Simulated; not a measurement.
# The cost of calculations on CH2NSi

CH2NSi has 5 atoms, and is taken here as neutral and with spin multiplicity 2. A run at the CCSD(T)/def2-TZVPP level (132 basis functions) took 31 s, on 2 threads of an Arm Neoverse V1. Every run below took under a minute.

Neighbour distances include: Si–N 1.88 Å, Si–C 1.77 Å, C–N 1.35 Å, N–H 1.01 Å. Single points, run with an electronic-structure code. Settings: def2-TZVPP (132 functions); unrestricted. Each run used 2 threads of an Arm Neoverse V1.
- PBE-D4: 1.9 s; energy −383.24061 hartree
- r²SCAN-D4: 4.6 s; energy −383.41424 hartree
- B3LYP-D4: 2.4 s; energy −383.52139 hartree
- PBE0-D4: 2.7 s; energy −383.26449 hartree
- ωB97M-V: 8.5 s; energy −383.44282 hartree
- CCSD(T) (7 frozen orbitals): 31 s; energy −382.84960 hartree, correlation energy −0.49604 hartree

No ratio to PBE-D4 is drawn for the higher levels, because of different settings or searches for a lower state.

The CCSD(T) run was launched with `dft run in.yaml --threads 2 --pin off --events-out ev --progress --plain --max-ram 4352MiB`.

Each time is the wall time of a single run on a host shared with other jobs, which makes it rough. The program was a development build of December 2026, and later builds may differ in speed. Unless noted, its times include a search for a lower state from other starts. Results belong to these settings; their convergence is not shown here.
